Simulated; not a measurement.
# How long does CCSD(T) take for CH5OS?

CH5OS (SMILES [OH2+]CS) has 8 atoms, and is taken here with a charge of +1 and with spin multiplicity 1. A run at the CCSD(T)/def2-TZVPP level (174 basis functions) finished in 27 s, on 2 threads of an Arm Neoverse V1. Every run below took under a minute.

Neighbour distances include: C–S 1.73 Å, C–O 1.60 Å, S–H 1.35 Å, O–H 0.97 to 0.98 Å. Single points, computed with an electronic-structure code. Settings: def2-TZVPP (174 functions). Each run used 2 threads of an Arm Neoverse V1.
- PBE-D4: 1.6 s; energy −513.97834 hartree
- r²SCAN-D4: 3.2 s; energy −514.19119 hartree
- B3LYP-D4: 2.1 s; energy −514.30794 hartree
- PBE0-D4: 2.1 s; energy −514.01482 hartree, HOMO–LUMO gap 7.27 eV
- ωB97M-V: 6.5 s; energy −514.20595 hartree
- CCSD(T) (7 frozen orbitals): 27 s; energy −513.59236 hartree, correlation energy −0.65078 hartree

On like hardware and at like settings, r²SCAN-D4 took about 2.0 times as long as PBE-D4, ωB97M-V about 4.1 times and CCSD(T) about 17 times.

The CCSD(T) run was launched with `dft run in.yaml --threads 2 --pin off --events-out ev --progress --plain --max-ram 4352MiB`.

Each time is the wall time of a single run on a host shared with other jobs, which makes it rough. The program was a development build of December 2026, and later builds may differ in speed. Unless noted, its times include a search for a lower state from other starts. The results hold for the settings shown, and need not be converged.
